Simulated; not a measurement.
# What r²SCAN and CCSD(T) cost for C5H6N4

C5H6N4 (SMILES N=C1C=NC(=CN)N=C1) has 15 atoms, and is taken here as neutral and with spin multiplicity 1. A run at the CCSD(T)/def2-SVP level (156 basis functions) needed 2.9 min, on 2 threads of an Intel Xeon at 2.5 GHz (Skylake/Cascade Lake).

Neighbour distances: C–N 1.30 to 1.38 Å, C–C 1.40 to 1.47 Å, N–H 1.02 to 1.04 Å, C–H 1.10 to 1.11 Å. Single points, run with an electronic-structure code. Hardware for each run: 2 threads of an Intel Xeon at 2.5 GHz (Skylake/Cascade Lake).
- MP2 (def2-TZVPP, 363 functions; 9 frozen orbitals): 66 s; energy −412.31506 hartree, correlation energy −1.59077 hartree
- CCSD(T) (def2-SVP, 156 functions; 9 frozen orbitals): 2.9 min; energy −411.65960 hartree, correlation energy −1.40139 hartree

No ratio is drawn from the two times, since the runs differ in settings.

Another geometry was used too. Neighbour distances: C–N 1.28 to 1.37 Å, C–C 1.38 to 1.46 Å, N–H 1.00 to 1.02 Å, C–H 1.08 to 1.09 Å. Single point, run with an electronic-structure code. Settings: def2-SVP (156 functions); no search from other starts. r²SCAN-D4 took 7.5 s on 2 threads of an Intel Xeon at 2.5 GHz (Skylake/Cascade Lake). Result: energy −412.58234 hartree, HOMO–LUMO gap 2.47 eV.

The CCSD(T)/def2-SVP run was launched with `dft run input.yaml --threads 2 --pin off --max-ram 5220MiB --events-out events.jsonl --progress --plain --runs-dir runs`.

Times are wall-clock times, each measured once on a shared host, where other jobs can slow it. The times of the program are those of a development build of December 2026. Unless noted, its times include a search for a lower state from other starts. The results hold for the settings shown, and need not be converged.
